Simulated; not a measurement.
# Timings for CHClGaSi: HF and r²SCAN

CHClGaSi (SMILES [C][SiH].[Cl][Ga]) has 5 atoms, and is taken here as neutral and with spin multiplicity 2. A run at the r²SCAN-D4/def2-SVP level (87 basis functions) finished in 3.9 s, on 1 thread of an Intel Xeon 6975P-C (Granite Rapids).

Neighbour distances: Ga–Cl 2.16 Å, Si–C 1.71 Å, Si–H 1.48 Å. No bond of normal length joins CHSi and GaCl, which come within 3.04 Å. Single points, run with an electronic-structure code. Settings: unrestricted. Each run used 1 thread of an Intel Xeon 6975P-C (Granite Rapids).

| Method | Basis | Energy (hartree) | Wall time | Notes |
| --- | --- | --- | --- | --- |
| r²SCAN-D4 | def2-SVP (87 functions) | −2712.47888 | 3.9 s | no search from other starts |
| HF | STO-3G (42 functions) | −2678.94684 | 11 s |  |

No cost ratio is given, since the runs differ in settings. ⟨S²⟩ of the unrestricted determinant reaches 3.40, against 0.75 for a pure spin state.

The r²SCAN-D4/def2-SVP run was launched with `dft run input.yaml --threads 1 --pin off --max-ram 2610MiB --events-out events.jsonl --progress --plain --runs-dir runs`.

Times are wall-clock times, each measured once on a shared host, where other jobs can slow it. The times of the program are those of a development build of December 2026. Unless noted, its times include a search for a lower state from other starts. Results belong to these settings; their convergence is not shown here.
